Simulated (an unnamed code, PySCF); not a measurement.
# What r²SCAN and CCSD(T) cost for C4H5ClN2Si

C4H5ClN2Si (SMILES [SiH3]c1cnc(Cl)cn1) has 13 atoms, and is taken here as neutral and with spin multiplicity 1. A run at the CCSD(T)/def2-SVP level (145 basis functions) took 30 s in the unnamed code, on 4 threads of an Arm Neoverse V1.

Neighbour distances include: C–Cl 1.75 Å, Si–C 1.90 Å, C–N 1.32 to 1.36 Å, C–C 1.41 to 1.42 Å. Single points, computed with the unnamed code. Each one ran with 4 threads of an Arm Neoverse V1.

| Method | Basis | Energy (hartree) | Correlation energy (hartree) | Wall time | Notes |
| --- | --- | --- | --- | --- | --- |
| MP2 | def2-TZVPP (340 functions) | −1013.13264 | −1.32849 | 11 s | 16 frozen orbitals |
| CCSD(T) | def2-SVP (145 functions) | −1012.41190 | −1.16386 | 30 s | 16 frozen orbitals |

No ratio is drawn from the two times, since the runs differ in settings.

Another geometry was used too. Neighbour distances include: C–Cl 1.72 Å, Si–C 1.89 Å, C–N 1.32 to 1.33 Å, C–C 1.39 Å. TDDFT calculation with polarisability, run with PySCF 2.14.0 (with in-house routines). Settings: def2-SVPD (211 functions); density fitting; PBE0 (8 singlets and 3 triplets). Result: lowest singlet excitation 3.93 eV, HOMO–LUMO gap 5.62 eV.

Another geometry was used too. Neighbour distances include: C–Cl 1.72 Å, Si–C 1.89 Å, C–N 1.32 to 1.34 Å, C–C 1.39 Å. Single point, run with the unnamed code. Settings: def2-SVP (145 functions); no search from other starts. r²SCAN-D4 took 2.3 s on 4 threads of an Arm Neoverse V1. Result: energy −1013.97435 hartree.

The CCSD(T)/def2-SVP run was launched with `dft run input.yaml --threads 4 --pin off --max-ram 7830MiB --events-out events.jsonl --progress --plain --runs-dir runs`.

Times are wall-clock times, each measured once on a shared host, where other jobs can slow it. The unnamed code was a development build of December 2026, and later builds may differ in speed. Unless noted, its times include a search for a lower state from other starts. Results belong to these settings; their convergence is not shown here.
